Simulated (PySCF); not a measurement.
# What r²SCAN and ωB97X cost for C2H4OS

C2H4OS has 8 atoms, and is taken here as neutral and with spin multiplicity 1. A run at the ωB97X-D3(BJ)/ma-def2-TZVP level (170 basis functions) took 4.5 s in PySCF, on 1 thread of an Arm Neoverse V2. Every run below took under ten seconds.

Neighbour distances: C–O 1.13 Å, C–C 1.45 Å, S–H 1.36 Å, C–H 1.10 Å. No bond of normal length joins C2H3O and HS, which come within 2.49 Å. Single points, computed with PySCF 2.14.0 (with in-house routines). Settings: density fitting. Each run used 1 thread of an Arm Neoverse V2.
- r²SCAN (aug-pcseg-1, 132 functions): 9.8 s; energy −551.83398 hartree, HOMO–LUMO gap 2.86 eV, dipole 5.52 D
- ωB97X-D3(BJ) (ma-def2-TZVP, 170 functions): 4.5 s; energy −552.11315 hartree, HOMO–LUMO gap 8.97 eV, dipole 5.92 D

No ratio is drawn from the two times, since the runs differ in settings.

Times are wall-clock times, each measured once on a host shared with other jobs, which makes it rough. Results belong to these settings; their convergence is not shown here.
